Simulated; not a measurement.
# The cost of calculations on CH6GaNSi

CH6GaNSi has 10 atoms, and is taken here as neutral and with spin multiplicity 1. A run at the CCSD(T)/def2-TZVPP level (236 basis functions) needed 2.8 min, on 4 threads of an Intel Xeon at 2.5 GHz. Every run below took under five minutes.

Neighbour distances include: Ga–N 2.39 Å, Ga–C 2.07 Å, Si–N 1.73 Å, C–N 1.48 Å. Single points, run with an electronic-structure code. Each run used 4 threads of an Intel Xeon at 2.5 GHz.

| Method | Basis | Energy (hartree) | Correlation energy (hartree) | HOMO–LUMO gap (eV) | Dipole (D) | Wall time | Notes |
| --- | --- | --- | --- | --- | --- | --- | --- |
| BLYP-D4 | def2-TZVPP (236 functions) | −2310.89339 | – | 2.43 | – | 7.5 s |  |
| revPBE-D4 | def2-TZVPP (236 functions) | −2310.64034 | – | 2.52 | – | 7.0 s |  |
| B97M-V | def2-TZVPP (236 functions) | −2310.38923 | – | 2.73 | – | 21 s |  |
| r²SCAN-D4 | def2-TZVPP (236 functions) | −2310.74926 | – | 2.85 | 1.76 | 14 s | also forces |
| CAM-B3LYP-D4 | def2-TZVPP (236 functions) | −2310.92909 | – | 6.40 | – | 11 s |  |
| HSE06-D4 | def2-TZVPP (236 functions) | −2310.34695 | – | 3.46 | – | 9.6 s |  |
| PBE0-D4 | def2-TZVPP (236 functions) | −2310.36010 | – | 4.22 | – | 11 s |  |
| PBE-QIDH | def2-TZVPP (236 functions) | −2309.91309 | – | – | – | 17 s | 16 frozen orbitals |
| MP2 | def2-QZVPP (453 functions) | −2309.08345 | −1.00651 | – | – | 52 s | 16 frozen orbitals |
| RPA@PBE | def2-TZVPP (236 functions) | −2309.16388 | −1.20533 | – | – | 9.5 s | 16 frozen orbitals |
| CCSD(T) | def2-TZVPP (236 functions) | −2308.81216 | −0.78889 | – | – | 2.8 min | 16 frozen orbitals |

With matching settings and hardware, PBE-QIDH/def2-TZVPP took about 0.81 times as long as B97M-V/def2-TZVPP, RPA@PBE/def2-TZVPP about 0.45 times and CCSD(T)/def2-TZVPP about 7.9 times. A ratio under one can come from fewer iterations or a quieter host. No ratio to B97M-V/def2-TZVPP is drawn for MP2/def2-QZVPP, since the runs differ in settings.

Neighbour distances at the start include: Ga–N 2.40 Å, Ga–C 2.10 Å, Si–N 1.76 Å, C–N 1.49 Å. Geometry optimisations, run with an electronic-structure code.

| Method | Basis | Energy (hartree) | Dipole (D) | Wall time | Hardware |
| --- | --- | --- | --- | --- | --- |
| r²SCAN-D4 | def2-SVP (108 functions) | −2310.29257 | 2.02 | 2.9 min | 1 thread, Arm Neoverse N1 |
| PBE0-D4 | def2-TZVP (183 functions) | −2310.35795 | 1.66 | 3.7 min | 4 threads, Intel Xeon at 2.5 GHz |

No ratio is drawn from the two times, since the runs differ in hardware and settings.

The CCSD(T)/def2-TZVPP run was launched with `dft run in.yaml --threads 4 --pin off --events-out ev --progress --plain --max-ram 10444MiB`.

Times are wall-clock times, each measured once on a shared host, where other jobs can slow it. The program was a development build of December 2026, and later builds may differ in speed. Unless noted, its times include a search for a lower state from other starts. The results hold for the settings shown, and need not be converged.
